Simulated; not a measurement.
# P at 3 levels of theory: results, times and hardware

The system is a crystal of composition P. A run at the r²SCAN level (10 atoms, 4×1×4 k mesh) needed 20 s, on 2 threads of a virtual AMD Turin (Zen 5). Every run below took under five minutes.

Cell: 10 atoms, space group Pm, edges of 5.635, 19.632 and 6.326 Å, angles of 90°, 104.7° and 90°, 67.70 Å³ per atom. Single points with forces and stress, run with an electronic-structure code. Settings: a 4×1×4 k mesh; no spin polarisation.

| Method | Basis | Gap (eV) | Pressure (GPa) | Largest force (eV/Å) | Wall time | Hardware |
| --- | --- | --- | --- | --- | --- | --- |
| PBE-D3(BJ) | PAW, 420 eV | 1.21 | 0.1 | 0.400 | 28 s | 2 threads, Intel Xeon at 2.5 GHz (Skylake/Cascade Lake) |
| PBEsol | PAW, 420 eV | 1.15 | −0.1 | 0.331 | 31 s | 2 threads, Intel Xeon at 2.5 GHz (Skylake/Cascade Lake) |
| r²SCAN | PAW, 500 eV | 1.41 | 0.2 | 0.111 | 20 s | 2 threads, virtual AMD Turin (Zen 5) |

No ratio to PBE-D3(BJ) is drawn for r²SCAN, since the runs differ in hardware and settings.

The starting cell is the same as above. Relaxation of cell and atoms, run with an electronic-structure code. Settings: plane waves to 500 eV with PAW; a 6×2×6 k mesh; no spin polarisation. r²SCAN took 4.1 min on 2 threads of a virtual AMD Turin (Zen 5). Result: relaxed volume 67.96 Å³/atom, gap 1.42 eV.

The r²SCAN (single point) run was launched with `dft run input.yaml --threads 2 --pin off --max-ram 5120MiB --backend cpu --events-out ev --progress --plain --runs-dir out`.

Times are wall-clock times, each measured once on a host shared with other jobs, which makes it rough. The program was a development build of December 2026, and later builds may differ in speed. Gaps are read on the k mesh, which can miss the band edges. Results belong to these settings; their convergence is not shown here.
